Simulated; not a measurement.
# What PBEsol and CCSD(T) cost for CH5NO2W

CH5NO2W (SMILES [CH3][W]([NH2])(=[O])=[O]) has 10 atoms, and is taken here as neutral and with spin multiplicity 3, which need not be its ground state. A run at the CCSD(T)/def2-SVP level (113 basis functions) needed 2.5 min, on 2 threads of an Arm Neoverse V2.

Neighbour distances include: W–O 1.72 Å, W–N 2.10 Å, W–C 2.25 Å, N–H 1.02 Å. Single points, computed with an electronic-structure code. Settings: unrestricted; core potential. Each one ran with 2 threads of an Arm Neoverse V2.

| Method | Basis | Energy (hartree) | Correlation energy (hartree) | Wall time | Notes |
| --- | --- | --- | --- | --- | --- |
| MP2 | def2-TZVPP (250 functions) | −312.79843 | −1.34068 | 45 s | 4 frozen orbitals |
| CCSD(T) | def2-SVP (113 functions) | −312.19742 | −1.07886 | 2.5 min | 4 frozen orbitals |

No ratio is drawn from the two times, since the runs differ in settings.

Another geometry was used too. Neighbour distances include: W–O 1.71 Å, W–N 1.94 Å, W–C 2.12 Å, N–H 1.01 Å. Single points with forces, computed with an electronic-structure code. Settings: core potential. Hardware for each run: 4 threads of an Arm Neoverse V2.

| Method | Basis | Energy (hartree) | Dipole (D) | Wall time | Notes |
| --- | --- | --- | --- | --- | --- |
| PBEsol | def2-TZVPP (250 functions) | −312.30568 | 4.39 | 27 s | restricted open-shell |
| B2PLYP | def2-SVP (113 functions) | −312.78389 | – | 27 s | 4 frozen orbitals; unrestricted |

No cost ratio is given, since the runs differ in settings.

Another geometry was used too. Neighbour distances include: W–O 1.71 Å, W–N 1.94 Å, W–C 2.11 Å, N–H 1.02 Å. Single point, computed with an electronic-structure code. Settings: def2-TZVPD (242 functions); unrestricted; core potential. PBE0 took 2.0 min on 2 threads of an Arm Neoverse V2. Result: energy −313.21151 hartree.

The CCSD(T)/def2-SVP run was launched with `dft run input.yaml --threads 2 --pin off --max-ram 5220MiB --events-out events.jsonl --progress --plain --runs-dir runs`.

Each time is the wall time of a single run on a shared host, where other jobs can slow it. The program was a development build of December 2026, and later builds may differ in speed. Unless noted, its times include a search for a lower state from other starts. Results belong to these settings; their convergence is not shown here.
